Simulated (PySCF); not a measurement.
# C2H12O3SSi3: results and run times by method

C2H12O3SSi3 (SMILES CO[SiH2]S[SiH](OC)O[SiH3]) has 21 atoms, and is taken here as neutral and with spin multiplicity 1. A run at the B3LYP/6-31G* level (166 basis functions) took 11 s in PySCF, on 1 thread of an Intel Xeon 6975P-C (Granite Rapids). Every run below took under a minute.

Neighbour distances include: Si–S 2.14 Å, Si–O 1.60 to 1.62 Å, C–O 1.40 Å, Si–H 1.45 to 1.46 Å. Single point, run with PySCF 2.14.0 (with in-house routines). Settings: 6-31G* (166 functions); density fitting. B3LYP took 11 s on 1 thread of an Intel Xeon 6975P-C (Granite Rapids). Result: energy −1575.94713 hartree, HOMO–LUMO gap 6.96 eV, dipole 0.72 D.

The geometry is the same as above. NMR calculation, computed with PySCF 2.14.0 (with in-house routines). Settings: 6-31G* (166 functions); density fitting. KT3 took 36 s on 1 thread of an Intel Xeon 6975P-C (Granite Rapids). Result: mean C shielding 143.0 ppm, mean H shielding 27.92 ppm, HOMO–LUMO gap 5.40 eV.

Times are wall-clock times, each measured once on a shared host, where other jobs can slow it. Results belong to these settings; their convergence is not shown here.
